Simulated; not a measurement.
# Timings for C2HMgP: HF and r²SCAN

C2HMgP has 5 atoms, and is taken here as neutral and with spin multiplicity 1. A run at the r²SCAN-D4/def2-SVP level (69 basis functions) needed 2.0 s, on 1 thread of an Arm Neoverse V1.

Neighbour distances include: Mg–P 2.45 Å, C–P 1.77 to 2.25 Å, Mg–C 2.10 Å, C–C 1.27 Å. Single points, computed with an electronic-structure code. Each run used 1 thread of an Arm Neoverse V1.
- r²SCAN-D4 (def2-SVP, 69 functions; no search from other starts): 2.0 s; energy −617.75182 hartree
- HF (STO-3G, 29 functions): 0.14 s; energy −609.17018 hartree

No ratio is drawn from the two times, since the runs differ in settings.

The r²SCAN-D4/def2-SVP run was launched with `dft run input.yaml --threads 1 --pin off --max-ram 2610MiB --events-out events.jsonl --progress --plain --runs-dir runs`.

Times are wall-clock times, each measured once on a shared host, where other jobs can slow it. The program was a development build of December 2026, and later builds may differ in speed. Unless noted, its times include a search for a lower state from other starts. The results hold for the settings shown, and need not be converged.
